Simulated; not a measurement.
# Mg2O2 at 5 levels of theory: results, times and hardware

Mg2O2 has 4 atoms, and is taken here as neutral and with spin multiplicity 1. A run at the PBE0-D4/def2-TZVP level (126 basis functions) finished in 1.1 s, on 4 threads of an Arm Neoverse V2, building on an earlier run. Every run below took under ten seconds.

Neighbour distances: Mg–Mg 3.48 Å, Mg–O 1.93 Å, O–O 1.57 Å. Single points, run with an electronic-structure code. Settings: def2-TZVP (126 functions); no search from other starts; started from an earlier run. Hardware for each run: 4 threads of an Arm Neoverse V2.

| Method | Energy (hartree) | HOMO–LUMO gap (eV) | Dipole (D) | Wall time | Notes |
| --- | --- | --- | --- | --- | --- |
| PBE-D4 | −550.23229 | 0.49 | 0.62 | 1.1 s | also forces |
| r²SCAN-D4 | −550.49410 | 0.46 | – | 1.7 s |  |
| BHLYP-D4 | −550.52831 | 1.93 | – | 1.1 s |  |
| PBE0-D4 | −550.23994 | 1.21 | – | 1.1 s |  |
| ωB97X-V | −550.45838 | 3.41 | – | 3.0 s |  |

No ratio to PBE-D4 is drawn for the higher levels, since the runs differ in settings.

The PBE0-D4 run was launched with `dft run in.yaml --threads 4 --pin off --events-out ev --progress --plain --max-ram 3916MiB`.

Each time is the wall time of a single run on a host shared with other jobs, which makes it rough. The times of the program are those of a development build of December 2026. The results hold for the settings shown, and need not be converged.
